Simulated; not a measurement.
# TaNO at 2 levels of theory: results, times and hardware

The system is a crystal of composition TaNO. A relaxation of cell and atoms at the r²SCAN+rVV10 level (6 atoms, 12×12×4 k mesh) finished in 51 s, on 2 threads of an Intel Xeon at 2.7 GHz.

Starting cell: 6 atoms, space group P6_3/mmc, edges of 3.490, 3.490 and 5.228 Å, angles of 90°, 90° and 120°, 9.19 Å³ per atom. Relaxation of cell and atoms, run with an electronic-structure code. Further output: fields on a grid. Settings: plane waves to 500 eV with PAW; a 12×12×4 k mesh; no spin polarisation. r²SCAN+rVV10 took 51 s on 2 threads of an Intel Xeon at 2.7 GHz. Result: relaxed volume 9.25 Å³/atom, no gap.

Starting cell: 6 atoms, space group P1, edges of 3.466, 3.508 and 5.288 Å, angles of 89.9°, 88.6° and 120.1°, 9.26 Å³ per atom. Relaxation of cell and atoms, run with an electronic-structure code. Settings: plane waves to 420 eV with PAW; a 6×6×4 k mesh; no spin polarisation. PBEsol took 5.4 min on 2 threads of an Intel Xeon at 2.7 GHz. Result: relaxed volume 11.22 Å³/atom, no gap.

The r²SCAN+rVV10 run was launched with `dft run input.yaml --threads 2 --pin off --max-ram 2211MiB --backend cpu --events-out ev --progress --plain --runs-dir out`.

Times are wall-clock times, each measured once on a host shared with other jobs, which makes it rough. The program was a development build of December 2026, and later builds may differ in speed. Results belong to these settings; their convergence is not shown here.
